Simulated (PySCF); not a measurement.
C8H12 at 3 levels of theory: results, times and hardware

C8H12 (SMILES C=CC1CC12CCC2) has 20 atoms, and is taken here as neutral and with spin multiplicity 1. A TDDFT calculation at the B3LYP/def2-SVPD level (256 basis functions) took 34 s in PySCF, on 1 thread of an Arm Neoverse V2. Every run below took under a minute.

Neighbour distances: C–C 1.32 to 1.54 Å, C–H 1.08 to 1.09 Å. TDDFT calculations with polarisability, computed with PySCF 2.14.0 (with in-house routines). Settings: density fitting. Each one ran with 1 thread of an Arm Neoverse V2.

Method  Basis                      Lowest singlet excitation (eV)  HOMO–LUMO gap (eV)  Wall time  Notes
KT3     6-31G* (136 functions)     6.35                            5.22                21 s       6 singlets; Tamm–Dancoff
B3LYP   def2-SVPD (256 functions)  6.33                            6.62                34 s       3 singlets
PBE0    def2-SVPD (256 functions)  6.48                            7.07                47 s       6 singlets and 2 triplets; also fields on a grid

No ratio to KT3/6-31G* is drawn for B3LYP/def2-SVPD or PBE0/def2-SVPD, since the runs differ in settings.

Times are wall-clock times, each measured once on a shared host, where other jobs can slow it. Results belong to these settings; their convergence is not shown here.
